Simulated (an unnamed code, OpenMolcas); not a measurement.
How long does CCSD(T) take for CH5AlOSi?

CH5AlOSi (SMILES [CH2]1O[SiH2][AlH]1) has 9 atoms, and is taken here as neutral and with spin multiplicity 3, which need not be its ground state. A run at the CCSD(T)/def2-SVP level (89 basis functions) finished in 53 s in the unnamed code, on 1 thread of an Intel Xeon 6975P-C (Granite Rapids).

Neighbour distances include: Al–Si 2.42 Å, Si–O 1.68 Å, Al–C 2.00 Å, C–O 1.45 Å. Single points, run with the unnamed code. Settings: def2-SVP (89 functions); unrestricted. Hardware for each run: 1 thread of an Intel Xeon 6975P-C (Granite Rapids).

Method   Energy (hartree)  Correlation energy (hartree)  Wall time  Notes
PBE      −647.43899        –                             11 s
revPBE   −647.71503        –                             11 s
r²SCAN   −647.74854        –                             18 s
HF       −646.09341        –                             5.4 s
B3LYP    −647.89860        –                             15 s
HSE06    −647.47622        –                             15 s
PBE0     −647.49439        –                             14 s
B2PLYP   −647.48698        –                             14 s       12 frozen orbitals
MP2      −646.55966        −0.46625                      5.7 s      12 frozen orbitals
RPA@PBE  −646.86679        −0.82127                      19 s       12 frozen orbitals
CCSD(T)  −646.62095        −0.52754                      53 s       12 frozen orbitals

No ratio to PBE is drawn for the higher levels, because of different settings or searches for a lower state. MP2 gives 88 % of the correlation energy of CCSD(T).

The geometry is the same as above. Single points, computed with OpenMolcas 26.06. Settings: def2-SVP (89 functions). Each run used 1 thread of an AMD EPYC 7R43 (Zen 3).

Method   Energy (hartree)  Dipole (D)  Notes
PBE      −647.43899        1.31        unrestricted
r²SCAN   −647.74857        1.45        unrestricted
HF       −646.09341        1.95        unrestricted
PBE0     −647.49439        1.43        unrestricted
CCSD(T)  −646.62091        –           12 frozen orbitals; restricted open-shell

The CCSD(T) (unnamed code) run was launched with:
    dft run job.yaml --threads 1 --pin off --max-ram 3480MiB --events-out events.jsonl --progress --plain --runs-dir runs

Each time is the wall time of a single run on a shared host, where other jobs can slow it. The times of the unnamed code are those of a development build of December 2026. Unless noted, its times include a search for a lower state from other starts. The results hold for the settings shown, and need not be converged.
